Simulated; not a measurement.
# How long does HSE06 take for Li2Al46O72?

The system is a supercell of composition Li2Al46O72. A run at the HSE06 level (120 atoms, 1×1×1 shifted k mesh) took 85 s, on one NVIDIA H100 GPU and 4 threads of an AMD EPYC 7R13 (Zen 3). Every run below took under five minutes.

Cell: 120 atoms, edges of 9.548, 9.548 and 13.014 Å, angles of 90°, 90° and 120°, 8.56 Å³ per atom. Single points with forces, populations and analysis of states, run with an electronic-structure code. Settings: a 1×1×1 shifted k mesh; no spin polarisation; symmetry off. Hardware for each run: one NVIDIA H100 GPU and 4 threads of an AMD EPYC 7R13 (Zen 3).
- r²SCAN (plane waves to 500 eV with PAW): 8.5 s; gap 0.06 eV, largest force 0.093 eV/Å
- HSE06 (plane waves to 420 eV with PAW): 85 s; gap 0.34 eV, largest force 0.315 eV/Å

No ratio is drawn from the two times, since the runs differ in settings. At one k point in this cell, the results of HSE06 may be off.

The HSE06 run was launched with `dft run in.yaml --threads 4 --pin off --max-ram 42750MiB --runs-dir r --events-out ev --progress --plain --backend cuda --devices 0, --max-vram 37GiB`.

Each time is the wall time of a single run on a host shared with other jobs, which makes it rough. Other jobs may have used the GPU too. The times of the program are those of a development build of December 2026. Gaps lie between the cell's highest filled and lowest empty level on the k mesh. The 1×1×1 mesh is coarse, and a denser one would cost more. The results hold for the settings shown, and need not be converged.
